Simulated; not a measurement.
# What PBE and r²SCAN cost for HgP

The system is a crystal of composition HgP. A run at the r²SCAN level (2 atoms, 10×10×10 k mesh) finished in 5.8 s, on 2 threads of an Arm Neoverse V2.

Cell: 2 atoms, space group F-43m, edges of 4.165 Å, angles of 60°, 25.55 Å³ per atom. Single points with forces and stress, run with an electronic-structure code. Settings: no spin polarisation. Each run used 2 threads of an Arm Neoverse V2.
- PBE (plane waves to 420 eV with PAW; 6×6×6 mesh): 0.83 s; no gap, pressure 0.0 GPa
- r²SCAN (plane waves to 500 eV with PAW; 10×10×10 mesh): 5.8 s; no gap, pressure −2.0 GPa

No ratio is drawn from the two times, since the runs differ in settings.

The r²SCAN run was launched with `dft run input.yaml --threads 2 --pin off --max-ram 2662MiB --backend cpu --events-out ev --progress --plain --runs-dir out`.

Times are wall-clock times, each measured once on a shared host, where other jobs can slow it. The program was a development build of December 2026, and later builds may differ in speed. The results hold for the settings shown, and need not be converged.
